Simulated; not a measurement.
# Mg2Sn at 2 levels of theory: results, times and hardware

The system is a periodic cell of composition Mg2Sn. A run at the r²SCAN level (96 atoms, 1×1×1 k mesh) finished in 8.6 s, on one NVIDIA H100 GPU and 11 threads of an AMD EPYC 7R13 (Zen 3). Every run below took under ten seconds.

Cell: 96 atoms, space group Fm-3m, edges of 13.488 Å, angles of 90°, 25.56 Å³ per atom. Single point with forces, populations, fields on a grid and analysis of states, run with an electronic-structure code. Settings: plane waves to 500 eV with PAW; a 1×1×1 k mesh; no spin polarisation. r²SCAN took 8.6 s on one NVIDIA H100 GPU and 11 threads of an AMD EPYC 7R13 (Zen 3). Result: gap 0.19 eV.

The starting cell is the same as above. Relaxation of the atoms and part of the cell, run with an electronic-structure code. Further output: populations. Settings: plane waves to 420 eV with PAW; a 1×1×1 shifted k mesh; no spin polarisation; symmetry off. PBEsol took 6.5 s on one NVIDIA H100 GPU and 11 threads of an AMD EPYC 7R13 (Zen 3). Result: gap 0.33 eV.

The r²SCAN run was launched with `dft run in.yaml --threads 11 --pin off --max-ram 161500MiB --runs-dir r --events-out ev --progress --plain --backend cuda --devices 0, --max-vram 75GiB`.

Each time is the wall time of a single run on a shared host, where other jobs can slow it. Other jobs may have used the GPU too. The times of the program are those of a development build of December 2026. Gaps are read on the k mesh, which can miss the band edges. Results belong to these settings; their convergence is not shown here.
